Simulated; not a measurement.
# CH5ClOSeSi: results and run times by method

CH5ClOSeSi (SMILES OC[SiH](Cl)[SeH]) has 10 atoms, and is taken here as neutral and with spin multiplicity 1. A run at the CCSD(T)/def2-TZVPP level (264 basis functions) needed 5.3 min, on 4 threads of an Arm Neoverse V1.

Neighbour distances include: Si–Se 2.27 Å, Si–Cl 2.05 Å, Si–C 1.89 Å, C–O 1.42 Å. Single points, computed with an electronic-structure code. Settings: def2-TZVPP (264 functions). Hardware for each run: 4 threads of an Arm Neoverse V1.

| Method | Energy (hartree) | Correlation energy (hartree) | HOMO–LUMO gap (eV) | Dipole (D) | Wall time | Notes |
| --- | --- | --- | --- | --- | --- | --- |
| BLYP-D4 | −3267.74205 | – | 4.94 | – | 2.7 s |  |
| revPBE-D4 | −3267.37609 | – | 5.01 | – | 2.7 s |  |
| B97M-V | −3267.07719 | – | 5.59 | – | 13 s |  |
| r²SCAN-D4 | −3267.60649 | – | 5.55 | 1.74 | 7.0 s | also forces |
| BHLYP-D4 | −3267.66746 | – | 9.04 | – | 5.0 s |  |
| HSE06-D4 | −3267.03846 | – | 6.33 | – | 5.0 s |  |
| PBE0-D4 | −3267.05590 | – | 7.11 | – | 4.9 s |  |
| B2PLYP | −3267.01448 | – | – | – | 8.0 s | 21 frozen orbitals |
| MP2 | −3265.06136 | −0.99686 | – | – | 5.5 s | 21 frozen orbitals |
| RPA@PBE | −3265.59593 | −1.60053 | – | – | 7.0 s | 21 frozen orbitals |
| CCSD(T) | −3265.14758 | −1.08308 | – | – | 5.3 min | 21 frozen orbitals |

On like hardware and at like settings, MP2 took about 2.1 times as long as BLYP-D4, RPA@PBE about 2.6 times and CCSD(T) about 120 times. No ratio to BLYP-D4 is drawn for r²SCAN-D4, since the runs differ in settings. MP2 gives 92 % of the correlation energy of CCSD(T).

The CCSD(T) run was launched with `dft run in.yaml --threads 4 --pin off --events-out ev --progress --plain --max-ram 10444MiB`.

Each time is the wall time of a single run on a host shared with other jobs, which makes it rough. The times of the program are those of a development build of December 2026. Unless noted, its times include a search for a lower state from other starts. The results hold for the settings shown, and need not be converged.
